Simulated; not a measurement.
What HF and r²SCAN cost for CH4AlBrSi

CH4AlBrSi (SMILES [CH3][Al]([SiH])[Br]) has 8 atoms, and is taken here as neutral and with spin multiplicity 1. A run at the r²SCAN-D4/def2-SVP level (102 basis functions) took 2.2 s, on 2 threads of an Arm Neoverse V2. Every run below took under ten seconds.

Neighbour distances include: Al–Br 2.35 Å, Al–Si 2.39 Å, Al–C 2.01 Å, Si–H 1.53 Å. Single points, computed with an electronic-structure code. Each one ran with 2 threads of an Arm Neoverse V2.

Method     Basis                     Energy (hartree)  Wall time  Notes
r²SCAN-D4  def2-SVP (102 functions)  −3145.99803       2.2 s      no search from other starts
HF         STO-3G (45 functions)     −3109.01993       0.20 s

No ratio is drawn from the two times, since the runs differ in settings.

The r²SCAN-D4/def2-SVP run was launched with:
    dft run input.yaml --threads 2 --pin off --max-ram 4350MiB --events-out events.jsonl --progress --plain --runs-dir runs

Each time is the wall time of a single run on a host shared with other jobs, which makes it rough. The times of the program are those of a development build of December 2026. Unless noted, its times include a search for a lower state from other starts. The results hold for the settings shown, and need not be converged.
